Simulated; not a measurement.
What HF and r²SCAN cost for TiHOCl3

TiHOCl3 has 6 atoms, and is taken here as neutral and with spin multiplicity 1. A run at the r²SCAN-D4/def2-SVP level (104 basis functions) took 3.6 s, on 2 threads of an Arm Neoverse V1. Every run below took under ten seconds.

Neighbour distances: Ti–Cl 2.14 to 2.70 Å, Ti–O 1.74 Å, O–Cl 1.66 Å, Ti–H 1.59 Å. Single points, computed with an electronic-structure code. Each one ran with 2 threads of an Arm Neoverse V1.

Method     Basis                     Energy (hartree)  HOMO–LUMO gap (eV)  Wall time  Notes
r²SCAN-D4  def2-SVP (104 functions)  −2305.24250       3.44                3.6 s      no search from other starts
HF         STO-3G (51 functions)     −2278.19397       –                   0.38 s

No cost ratio is given, since the runs differ in settings.

The r²SCAN-D4/def2-SVP run was launched with:
    dft run input.yaml --threads 2 --pin off --max-ram 5220MiB --events-out events.jsonl --progress --plain --runs-dir runs

Times are wall-clock times, each measured once on a host shared with other jobs, which makes it rough. The program was a development build of December 2026, and later builds may differ in speed. Unless noted, its times include a search for a lower state from other starts. Results belong to these settings; their convergence is not shown here.
